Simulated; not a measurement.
# The cost of calculations on Mg9Cu7O9

The system is an interface cell of composition Mg9Cu7O9. A run at the HSE06 level (25 atoms, 6×6×1 k mesh) needed 61 s, on 8 threads of an Intel Xeon Platinum 8375C (Ice Lake), building on an earlier run.

Cell: 25 atoms, edges of 2.978, 2.978 and 28.751 Å, angles of 90°. Single points, run with an electronic-structure code. Settings: plane waves to 420 eV with PAW; no spin polarisation. Each one ran with 8 threads of an Intel Xeon Platinum 8375C (Ice Lake).
- PBE (12×12×1 mesh): 10 s; no gap
- HSE06 (6×6×1 mesh; started from an earlier run; also fields on a grid): 61 s; no gap

No cost ratio is given, since the runs differ in settings.

The HSE06 run was launched with `dft run input.yaml --threads 8 --pin off --max-ram 23552MiB --backend cpu --events-out ev --progress --plain --runs-dir out`.

Each time is the wall time of a single run on a shared host, where other jobs can slow it. The program was a development build of December 2026, and later builds may differ in speed. Results belong to these settings; their convergence is not shown here.
